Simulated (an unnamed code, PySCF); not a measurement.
How long does PBE0 take for C4H7FS?

C4H7FS (SMILES CC1CC(F)S1) has 13 atoms, and is taken here as neutral and with spin multiplicity 1. A TDDFT calculation at the PBE0/def2-SVPD level (186 basis functions) finished in 18 s in PySCF, on 1 thread of an Intel Xeon 6975P-C (Granite Rapids).

Neighbour distances: C–S 1.83 to 1.85 Å, C–F 1.36 Å, C–C 1.51 to 1.54 Å, C–H 1.09 Å. TDDFT calculations with polarisability, computed with PySCF 2.14.0 (with in-house routines). Settings: def2-SVPD (186 functions); density fitting. Hardware for each run: 1 thread of an Intel Xeon 6975P-C (Granite Rapids).

Method  Lowest singlet excitation (eV)  HOMO–LUMO gap (eV)  Wall time  Notes
OLYP    4.57                            4.42                17 s       1 singlet and 2 triplets; Tamm–Dancoff
PBE0    4.85                            6.60                18 s       6 singlets and 2 triplets; also fields on a grid

No ratio is drawn from the two times, since the runs differ in settings.

Neighbour distances: C–S 1.83 to 1.85 Å, C–F 1.36 Å, C–C 1.51 to 1.54 Å, C–H 1.09 Å. Single point, computed with the unnamed code. Settings: def2-SVP (123 functions); no search from other starts; r²SCAN-D4 on 2 threads of an Arm Neoverse V2. Result: energy −654.16773 hartree.

The r²SCAN-D4/def2-SVP run was launched with:
    dft run input.yaml --threads 2 --pin off --max-ram 4350MiB --events-out events.jsonl --progress --plain --runs-dir runs

Times are wall-clock times, each measured once on a shared host, where other jobs can slow it. The unnamed code was a development build of December 2026. The results hold for the settings shown, and need not be converged.
